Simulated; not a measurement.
# TaHO3: results and run times by method

TaHO3 has 5 atoms, and is taken here as neutral and with spin multiplicity 3, which need not be its ground state. A run at the PBE0-D4/def2-TZVP level (139 basis functions) needed 6.0 s, on 4 threads of an Intel Xeon Platinum 8375C (Ice Lake). Every run below took under ten seconds.

Neighbour distances: Ta–O 1.85 to 1.93 Å, O–O 1.49 Å, O–H 0.96 Å. Single points, run with an electronic-structure code. Settings: def2-TZVP (139 functions); unrestricted; no search from other starts; core potential. Each one ran with 4 threads of an Intel Xeon Platinum 8375C (Ice Lake).

| Method | Energy (hartree) | Wall time | Notes |
| --- | --- | --- | --- |
| PBE-D4 | −283.15509 | 1.6 s | started from an earlier run |
| r²SCAN-D4 | −283.26901 | 6.0 s | started from an earlier run |
| PBE0-D4 | −283.08776 | 6.0 s |  |

No ratio to PBE-D4 is drawn for r²SCAN-D4 or PBE0-D4, because of different settings or a start from an earlier run.

The PBE0-D4 run was launched with `dft run in.yaml --threads 4 --pin off --events-out ev --progress --plain --max-ram 3916MiB`.

Times are wall-clock times, each measured once on a shared host, where other jobs can slow it. The program was a development build of December 2026, and later builds may differ in speed. Results belong to these settings; their convergence is not shown here.
